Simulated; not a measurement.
# Ga2GeBr4: results and run times by method

The system is a crystal of composition Ga2GeBr4. A run at the r²SCAN level (14 atoms, 4×4×4 k mesh) took 46 s, on 1 thread of an Arm Neoverse V2. Every run below took under a minute.

Cell: 14 atoms, space group Fd-3m, edges of 8.897 Å, angles of 60°, 35.57 Å³ per atom. Single points with forces and stress, computed with an electronic-structure code. Settings: no spin polarisation. Hardware for each run: 1 thread of an Arm Neoverse V2.
- PBE (plane waves to 420 eV with PAW; 2×2×2 mesh): 6.2 s; gap 1.88 eV, pressure 0.0 GPa, largest force 0.008 eV/Å
- r²SCAN (plane waves to 500 eV with PAW; 4×4×4 mesh): 46 s; gap 2.06 eV, pressure −0.6 GPa, largest force 0.046 eV/Å

No ratio is drawn from the two times, since the runs differ in settings.

The r²SCAN run was launched with `dft run input.yaml --threads 1 --pin off --max-ram 2560MiB --backend cpu --events-out ev --progress --plain --runs-dir out`.

Each time is the wall time of a single run on a host shared with other jobs, which makes it rough. The times of the program are those of a development build of December 2026. Gaps are read on the k mesh, which can miss the band edges. The results hold for the settings shown, and need not be converged.
